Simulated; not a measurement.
# The cost of calculations on BSi2H4F

BSi2H4F (SMILES F[SiH]1[BH2-][SiH+]1) has 8 atoms, and is taken here as neutral and with spin multiplicity 1. A run at the r²SCAN-D4/def2-SVP level (84 basis functions) needed 1.2 s, on 2 threads of an Arm Neoverse V2. Every run below took under ten seconds.

Neighbour distances include: Si–Si 2.31 Å, Si–F 1.65 Å, B–Si 1.96 to 2.05 Å, Si–H 1.47 to 1.48 Å. Single points, computed with an electronic-structure code. Hardware for each run: 2 threads of an Arm Neoverse V2.
- r²SCAN-D4 (def2-SVP, 84 functions; no search from other starts): 1.2 s; energy −705.61700 hartree
- HF (STO-3G, 32 functions): 0.10 s; energy −695.81617 hartree

No ratio is drawn from the two times, since the runs differ in settings.

The r²SCAN-D4/def2-SVP run was launched with `dft run input.yaml --threads 2 --pin off --max-ram 4350MiB --events-out events.jsonl --progress --plain --runs-dir runs`.

Each time is the wall time of a single run on a host shared with other jobs, which makes it rough. The times of the program are those of a development build of December 2026. Unless noted, its times include a search for a lower state from other starts. The results hold for the settings shown, and need not be converged.
